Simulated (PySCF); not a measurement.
# C2H9GeNO2: results and run times by method

C2H9GeNO2 (SMILES COC[O][GeH2][NH2]) has 15 atoms, and is taken here as neutral and with spin multiplicity 1. An NMR calculation at the PBE0/pcSseg-1 level (171 basis functions) finished in 23 s in PySCF, on 1 thread of an Arm Neoverse V1. Every run below took under a minute.

Neighbour distances include: Ge–O 1.77 Å, Ge–N 1.81 Å, C–O 1.38 to 1.41 Å, Ge–H 1.49 to 1.52 Å. NMR calculations with field gradients, run with PySCF 2.14.0 (with in-house routines). Settings: density fitting. Each run used 1 thread of an Arm Neoverse V1.

| Method | Basis | Mean C shielding (ppm) | Mean H shielding (ppm) | HOMO–LUMO gap (eV) | Wall time |
| --- | --- | --- | --- | --- | --- |
| BP86 | def2-SVPD (216 functions) | 115.8 | 27.96 | 5.69 | 49 s |
| PBE0 | pcSseg-1 (171 functions) | 108.9 | 28.12 | 8.18 | 23 s |

No cost ratio is given, since the runs differ in settings.

Times are wall-clock times, each measured once on a host shared with other jobs, which makes it rough. Results belong to these settings; their convergence is not shown here.
